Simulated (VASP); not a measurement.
# What PBE and r²SCAN cost for In2O

The system is a crystal of composition In2O. A run at the r²SCAN level (6 atoms, 7×7×7 k mesh) needed 8.9 min in VASP, with 1 MPI rank on an AMD EPYC (Zen 5).

Cell: 6 atoms, space group Fd-3m, edges of 5.899 Å, angles of 60°, 24.19 Å³ per atom. Single points with populations, computed with VASP 6.6.1. Settings: plane waves to 600 eV with PAW (In_d, O); an 8×8×8 k mesh; spin-polarised. Hardware for each run: 1 MPI rank on an Intel Xeon.
- PBE: 15 min; no gap, pressure −0.7 GPa
- revPBE (also fields on a grid): 11 min; no gap, pressure 0.7 GPa

No ratio is drawn from the two times, since the runs differ in settings.

Another cell: 6 atoms, space group Fd-3m, edges of 5.636 Å, angles of 60°, 21.10 Å³ per atom. Single point, computed with VASP 6.6.1. Settings: plane waves to 660 eV with PAW (In_d, O); a 7×7×7 k mesh; no spin polarisation. r²SCAN took 8.9 min with 1 MPI rank on an AMD EPYC (Zen 5). Result: no gap, pressure 3.3 GPa.

The time of r²SCAN includes a first step with PBE, which took 2.0 min.

Each step of the r²SCAN run was launched with `mpirun -np 1 vasp_std > vasp.out`.

Each time is the wall time of a single run on a host shared with other jobs, which makes it rough. The results hold for the settings shown, and need not be converged.
